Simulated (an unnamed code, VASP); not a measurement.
# Timings for LuRu2Si2: PBEsol, HSE06 and more

The system is a crystal of composition LuRu2Si2.

Starting cell: 5 atoms, space group I4/mmm, edges of 4.058, 4.058 and 5.748 Å, angles of 69.3°, 69.3° and 90°, 16.41 Å³ per atom. Relaxations of cell and atoms, computed with VASP 6.6.1. Settings: plane waves to 600 eV with PAW (Lu, Ru_pv, Si); a 5×5×5 k mesh; no spin polarisation.

| Method | Relaxed volume (Å³/atom) | Gap (eV) | Wall time | Hardware |
| --- | --- | --- | --- | --- |
| PBEsol | 15.90 | none | 5.5 min | 1 MPI rank, Intel Xeon 6975P-C (Granite Rapids) |
| r²SCAN | 16.15 | none | 26 min | 1 MPI rank, Intel Xeon |

No cost ratio is given, since the runs differ in hardware and settings. The cell relaxes to 16.15 Å³ per atom with r²SCAN, against 15.90 with PBEsol. The time of r²SCAN includes a first step with PBE, which took 35 s.

Starting cell: 5 atoms, space group I4/mmm, edges of 5.517 Å, angles of 135.9°, 135.9° and 64.2°, 16.05 Å³ per atom. Relaxation at fixed volume, computed with the unnamed code. Settings: plane waves to 420 eV with PAW; an 8×8×8 k mesh; no spin polarisation; HSE06. Result: no gap.

The HSE06 run was launched with `dft run input.yaml --threads 4 --pin off --max-ram 8192MiB --backend cpu --events-out ev --progress --plain --runs-dir out`.

Times are wall-clock times, each measured once on a shared host, where other jobs can slow it. The results hold for the settings shown, and need not be converged.
